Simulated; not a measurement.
# Si2H5O: results and run times by method

Si2H5O has 8 atoms, and is taken here with a charge of +1 and with spin multiplicity 1. A run at the CCSD(T)/def2-TZVPP level (185 basis functions) took 34 s, on 2 threads of an Arm Neoverse V1.

Neighbour distances: Si–Si 2.64 Å, Si–O 1.70 to 1.98 Å, Si–H 1.47 to 1.57 Å, O–H 0.97 Å. Single points, computed with an electronic-structure code. Settings: def2-TZVPP (185 functions). Each run used 2 threads of an Arm Neoverse V1.

| Method | Energy (hartree) | Correlation energy (hartree) | HOMO–LUMO gap (eV) | Wall time | Notes |
| --- | --- | --- | --- | --- | --- |
| PBE-D4 | −656.59416 | – | – | 2.2 s |  |
| r²SCAN-D4 | −656.87995 | – | – | 4.2 s |  |
| B3LYP-D4 | −657.03137 | – | – | 2.8 s |  |
| PBE0-D4 | −656.65010 | – | 5.16 | 2.8 s |  |
| ωB97M-V | −656.90599 | – | – | 9.0 s |  |
| CCSD(T) | −655.95330 | −0.52635 | – | 34 s | 11 frozen orbitals |

At the same numerical settings on the same kind of machine, r²SCAN-D4 took about 1.9 times as long as PBE-D4, ωB97M-V about 4.1 times and CCSD(T) about 15 times.

The CCSD(T) run was launched with `dft run in.yaml --threads 2 --pin off --events-out ev --progress --plain --max-ram 4352MiB`.

Times are wall-clock times, each measured once on a host shared with other jobs, which makes it rough. The program was a development build of December 2026, and later builds may differ in speed. Unless noted, its times include a search for a lower state from other starts. Results belong to these settings; their convergence is not shown here.
